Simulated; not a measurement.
# How long does CCSD(T) take for CH2BLiSi?

CH2BLiSi (SMILES [Li][C]#[Si]B) has 6 atoms, and is taken here as neutral and with spin multiplicity 1. A run at the CCSD(T)/def2-TZVPP level (151 basis functions) finished in 15 s, on 2 threads of an Arm Neoverse V1. Every run below took under a minute.

Neighbour distances: Si–C 1.66 Å, B–Si 1.94 Å, Li–C 1.89 Å, B–H 1.19 Å. Single points, run with an electronic-structure code. Settings: def2-TZVPP (151 functions). Hardware for each run: 2 threads of an Arm Neoverse V1.

| Method | Energy (hartree) | Correlation energy (hartree) | HOMO–LUMO gap (eV) | Wall time | Notes |
| --- | --- | --- | --- | --- | --- |
| PBE-D4 | −360.78131 | – | – | 1.7 s |  |
| r²SCAN-D4 | −360.96628 | – | – | 2.9 s |  |
| B3LYP-D4 | −361.08083 | – | – | 1.8 s |  |
| PBE0-D4 | −360.80854 | – | 2.89 | 1.6 s |  |
| ωB97M-V | −360.97240 | – | – | 7.0 s |  |
| CCSD(T) | −360.42190 | −0.47511 | – | 15 s | 7 frozen orbitals |

With matching settings and hardware, r²SCAN-D4 took about 1.7 times as long as PBE-D4, ωB97M-V about 4.1 times and CCSD(T) about 8.8 times.

The CCSD(T) run was launched with `dft run in.yaml --threads 2 --pin off --events-out ev --progress --plain --max-ram 4352MiB`.

Times are wall-clock times, each measured once on a host shared with other jobs, which makes it rough. The times of the program are those of a development build of December 2026. Unless noted, its times include a search for a lower state from other starts. Results belong to these settings; their convergence is not shown here.
